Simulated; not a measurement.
# The cost of calculations on BGeSiH7O

BGeSiH7O (SMILES B[O][GeH2][SiH3]) has 11 atoms, and is taken here as neutral and with spin multiplicity 1. A run at the r²SCAN-D4/def2-SVP level (113 basis functions) took 1.3 s, on 2 threads of an Intel Xeon 6975P-C (Granite Rapids).

Neighbour distances include: Ge–Si 2.35 Å, Ge–O 1.77 Å, B–O 1.32 Å, Ge–H 1.52 to 1.53 Å. Single points, computed with an electronic-structure code. Each run used 2 threads of an Intel Xeon 6975P-C (Granite Rapids).
- r²SCAN-D4 (def2-SVP, 113 functions; no search from other starts): 1.3 s; energy −2470.28600 hartree, HOMO–LUMO gap 5.40 eV
- HF (STO-3G, 44 functions): 0.22 s; energy −2439.73565 hartree

No ratio is drawn from the two times, since the runs differ in settings.

The r²SCAN-D4/def2-SVP run was launched with `dft run input.yaml --threads 2 --pin off --max-ram 4350MiB --events-out events.jsonl --progress --plain --runs-dir runs`.

Times are wall-clock times, each measured once on a host shared with other jobs, which makes it rough. The times of the program are those of a development build of December 2026. Unless noted, its times include a search for a lower state from other starts. Results belong to these settings; their convergence is not shown here.
